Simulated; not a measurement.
# Timings for Zn16Se3S13: PBEsol and r²SCAN

The system is a periodic cell of composition Zn16Se3S13. A run at the r²SCAN level (64 atoms, 1×1×1 shifted k mesh) needed 6.4 s, on one NVIDIA GB300 GPU and 8 threads of an Arm Neoverse V2. Every run below took under ten seconds.

Cell: 64 atoms, space group P1, edges of 10.815 Å, angles of 90°, 19.77 Å³ per atom. Single point with forces, populations and analysis of states, computed with an electronic-structure code. Settings: plane waves to 500 eV with PAW; a 1×1×1 shifted k mesh; no spin polarisation; symmetry off. r²SCAN took 6.4 s on one NVIDIA GB300 GPU and 8 threads of an Arm Neoverse V2. Result: gap 3.51 eV, largest force 0.017 eV/Å.

Starting cell: 64 atoms, space group P1, edges of 10.818 Å, angles of 90°, 19.78 Å³ per atom. Relaxation of the atoms and part of the cell, computed with an electronic-structure code. Further output: populations. Settings: plane waves to 420 eV with PAW; a 1×1×1 shifted k mesh; no spin polarisation; symmetry off. PBEsol took 8.6 s on one NVIDIA GB300 GPU and 8 threads of an Arm Neoverse V2. Result: relaxed volume 19.77 Å³/atom, gap 2.87 eV.

The r²SCAN run was launched with `dft run in.yaml --threads 8 --pin off --max-ram 118750MiB --runs-dir r --events-out ev --progress --plain --backend cuda --devices 0,`.

Each time is the wall time of a single run on a shared host, where other jobs can slow it. Other jobs may have used the GPU too. The program was a development build of December 2026, and later builds may differ in speed. Gaps are read on the k mesh, which can miss the band edges. Results belong to these settings; their convergence is not shown here.
